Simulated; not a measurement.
# Timings for C3H12GaN3: B3LYP, PBE0-DH and more

C3H12GaN3 has 19 atoms, and is taken here with a charge of +1 and with spin multiplicity 2. A run at the PBE0-DH/ANO-RCC-VTZP level (391 basis functions) finished in 24 s, on one NVIDIA H100 GPU and 2 threads of an AMD EPYC 7R13 (Zen 3).

Neighbour distances: Ga–N 1.82 Å, C–N 1.44 Å, N–H 1.01 Å, C–H 1.09 to 1.10 Å. Single points, run with an electronic-structure code. Settings: unrestricted.

| Method | Basis | Energy (hartree) | Wall time | Hardware | Notes |
| --- | --- | --- | --- | --- | --- |
| B3LYP | 6-31G (105 functions) | −2210.05716 | 28 s | 2 threads, AMD EPYC 7R13 (Zen 3) | also forces |
| CAM-B3LYP | def2-mTZVP (186 functions) | −2210.42902 | 80 s | 2 threads, AMD EPYC 7R13 (Zen 3) |  |
| PBE0-DH | ANO-RCC-VTZP (391 functions) | −2228.99196 | 24 s | 1 × NVIDIA H100 + 2 threads, AMD EPYC 7R13 (Zen 3) | 15 frozen orbitals; scalar-relativistic |

No ratio to B3LYP/6-31G is drawn for PBE0-DH/ANO-RCC-VTZP, since the runs differ in hardware and settings.

The PBE0-DH/ANO-RCC-VTZP run was launched with `dft run in.yaml --threads 2 --pin off --events-out ev --progress --plain --max-ram 32768MiB --backend cuda --devices 0, --max-vram 18GiB`.

Each time is the wall time of a single run on a shared host, where other jobs can slow it. Other jobs may have used the GPU too. The program was a development build of December 2026, and later builds may differ in speed. Unless noted, its times include a search for a lower state from other starts. Results belong to these settings; their convergence is not shown here.
